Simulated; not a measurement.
# Timings for CH3FMgSn: HF and r²SCAN

CH3FMgSn has 7 atoms, and is taken here as neutral and with spin multiplicity 1. A run at the r²SCAN-D4/def2-SVP level (87 basis functions) needed 1.6 s, on 2 threads of an Arm Neoverse V1. Every run below took under ten seconds.

Neighbour distances include: Mg–Sn 3.02 Å, Sn–C 2.06 Å, Mg–F 1.82 Å, Mg–C 2.36 Å. Single points, run with an electronic-structure code. Hardware for each run: 2 threads of an Arm Neoverse V1.

| Method | Basis | Energy (hartree) | Wall time | Notes |
| --- | --- | --- | --- | --- |
| r²SCAN-D4 | def2-SVP (87 functions) | −553.96030 | 1.6 s | no search from other starts; core potential |
| HF | STO-3G (49 functions) | −6297.54195 | 0.40 s |  |

No cost ratio is given, since the runs differ in settings.

The r²SCAN-D4/def2-SVP run was launched with `dft run input.yaml --threads 2 --pin off --max-ram 4350MiB --events-out events.jsonl --progress --plain --runs-dir runs`.

Times are wall-clock times, each measured once on a host shared with other jobs, which makes it rough. The times of the program are those of a development build of December 2026. Unless noted, its times include a search for a lower state from other starts. The results hold for the settings shown, and need not be converged.
